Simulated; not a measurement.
# Timings for ClF: PBE and r²SCAN

The system is a crystal of composition ClF. A relaxation of cell and atoms at the r²SCAN level (2 atoms, 6×6×6 k mesh) took 23 s, on 1 thread of an Arm Neoverse V2. Every run below took under a minute.

Starting cell: 2 atoms, space group Pm-3m, edges of 3.354 Å, angles of 90°, 18.86 Å³ per atom. Relaxations of cell and atoms, computed with an electronic-structure code. Further output: populations. Settings: a 6×6×6 k mesh; spin-polarised.
- PBE (plane waves to 420 eV with PAW): 3.7 s on 1 thread of an Intel Xeon 6975P-C (Granite Rapids); relaxed volume 15.86 Å³/atom, no gap, net moment 2.00 μB
- r²SCAN (plane waves to 500 eV with PAW): 23 s on 1 thread of an Arm Neoverse V2; relaxed volume 15.03 Å³/atom, no gap, net moment 2.00 μB

No cost ratio is given, since the runs differ in hardware and settings.

The r²SCAN run was launched with `dft run input.yaml --threads 1 --pin off --max-ram 3072MiB --backend cpu --events-out ev --progress --plain --runs-dir out`.

Each time is the wall time of a single run on a shared host, where other jobs can slow it. The times of the program are those of a development build of December 2026. Some runs may not have reached the lowest state. Results belong to these settings; their convergence is not shown here.
